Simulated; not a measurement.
# What BLYP and CCSD(T) cost for CH8AlBNP

CH8AlBNP (SMILES C[B]([AlH2])NP) has 13 atoms, and is taken here as neutral and with spin multiplicity 1. A run at the CCSD(T)/def2-TZVPP level (289 basis functions) took 3.1 min, on 4 threads of an Arm Neoverse V2.

Neighbour distances include: P–N 1.74 Å, Al–B 2.16 Å, B–N 1.41 Å, B–C 1.57 Å. Single points, computed with an electronic-structure code. Hardware for each run: 4 threads of an Arm Neoverse V2.

| Method | Basis | Energy (hartree) | Correlation energy (hartree) | HOMO–LUMO gap (eV) | Dipole (D) | Wall time | Notes |
| --- | --- | --- | --- | --- | --- | --- | --- |
| BLYP-D4 | def2-TZVPP (289 functions) | −706.33492 | – | 2.93 | – | 2.7 s |  |
| revPBE-D4 | def2-TZVPP (289 functions) | −706.24757 | – | 2.96 | – | 2.7 s |  |
| B97M-V | def2-TZVPP (289 functions) | −706.23806 | – | 3.24 | – | 11 s |  |
| r²SCAN-D4 | def2-TZVPP (289 functions) | −706.24470 | – | 3.33 | 1.16 | 5.5 s | also forces |
| HSE06-D4 | def2-TZVPP (289 functions) | −705.96346 | – | 4.03 | – | 3.9 s |  |
| PBE0-D4 | def2-TZVPP (289 functions) | −705.98490 | – | 4.80 | – | 3.5 s |  |
| ωB97X-V | def2-TZVPP (289 functions) | −706.24811 | – | 9.02 | – | 9.5 s |  |
| PBE-QIDH | def2-TZVPP (289 functions) | −705.78323 | – | – | – | 7.0 s | 13 frozen orbitals |
| MP2 | def2-QZVPP (551 functions) | −705.18806 | −0.77241 | – | – | 27 s | 13 frozen orbitals |
| RPA@PBE | def2-TZVPP (289 functions) | −705.61346 | −1.28230 | – | – | 6.5 s | 13 frozen orbitals |
| CCSD(T) | def2-TZVPP (289 functions) | −705.21055 | −0.81771 | – | – | 3.1 min | 13 frozen orbitals |

With matching settings and hardware, PBE-QIDH/def2-TZVPP took about 2.6 times as long as BLYP-D4/def2-TZVPP, RPA@PBE/def2-TZVPP about 2.4 times and CCSD(T)/def2-TZVPP about 70 times. No ratio to BLYP-D4/def2-TZVPP is drawn for r²SCAN-D4/def2-TZVPP or MP2/def2-QZVPP, since the runs differ in settings.

The CCSD(T)/def2-TZVPP run was launched with `dft run in.yaml --threads 4 --pin off --events-out ev --progress --plain --max-ram 10444MiB`.

Each time is the wall time of a single run on a host shared with other jobs, which makes it rough. The program was a development build of December 2026, and later builds may differ in speed. Unless noted, its times include a search for a lower state from other starts. Results belong to these settings; their convergence is not shown here.
